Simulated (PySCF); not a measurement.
# How long does B3LYP take for C4H3F?

C4H3F (SMILES FC=C1C=C1) has 8 atoms, and is taken here as neutral and with spin multiplicity 1. An NMR calculation at the B3LYP/pcSseg-2 level (222 basis functions) took 16 s in PySCF, on 1 thread of an Arm Neoverse V1. Every run below took under a minute.

Neighbour distances: C–F 1.35 Å, C–C 1.32 to 1.44 Å, C–H 1.09 Å. NMR calculations, computed with PySCF 2.14.0 (with in-house routines). Settings: pcSseg-2 (222 functions); density fitting. Each run used 1 thread of an Arm Neoverse V1.
- BP86: 23 s; mean C shielding 53.4 ppm, mean H shielding 23.68 ppm, HOMO–LUMO gap 2.91 eV
- PBE: 23 s; mean C shielding 53.4 ppm, mean H shielding 23.61 ppm, HOMO–LUMO gap 2.89 eV
- B3LYP: 16 s; mean C shielding 52.8 ppm, mean H shielding 23.80 ppm, HOMO–LUMO gap 4.61 eV
- PBE0: 16 s; mean C shielding 57.6 ppm, mean H shielding 23.65 ppm, HOMO–LUMO gap 5.07 eV
- mPW1PW91: 16 s; mean C shielding 56.9 ppm, mean H shielding 23.71 ppm, HOMO–LUMO gap 5.08 eV

With matching settings and hardware, PBE0 took about 0.69 times as long as PBE. A ratio under one can come from fewer iterations or a quieter host.

Each time is the wall time of a single run on a host shared with other jobs, which makes it rough. The results hold for the settings shown, and need not be converged.
